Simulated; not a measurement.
# PH2O2 at 2 levels of theory: results, times and hardware

PH2O2 (SMILES OP=[OH+]) has 5 atoms, and is taken here with a charge of +1 and with spin multiplicity 3, which need not be its ground state. A run at the PBE0/def2-TZVPD level (141 basis functions) needed 1.4 s, on 2 threads of an Intel Xeon 6975P-C (Granite Rapids).

Neighbour distances: P–O 1.54 to 1.56 Å, O–H 0.98 Å. Single point, computed with an electronic-structure code. Settings: def2-TZVPD (141 functions); unrestricted. PBE0 took 1.4 s on 2 threads of an Intel Xeon 6975P-C (Granite Rapids). Result: energy −492.40186 hartree.

Another geometry was used too. Neighbour distances: P–O 1.52 to 1.56 Å, O–H 0.96 to 0.97 Å. Single point, computed with an electronic-structure code. Settings: def2-SVP (56 functions); unrestricted; no search from other starts. r²SCAN-D4 took 0.62 s on 2 threads of an Intel Xeon 6975P-C (Granite Rapids). Result: energy −492.26706 hartree.

The PBE0/def2-TZVPD run was launched with `dft run input.yaml --threads 2 --pin off --max-ram 4350MiB --events-out events.jsonl --progress --plain --runs-dir runs`.

Each time is the wall time of a single run on a shared host, where other jobs can slow it. The program was a development build of December 2026, and later builds may differ in speed. Unless noted, its times include a search for a lower state from other starts. Results belong to these settings; their convergence is not shown here.
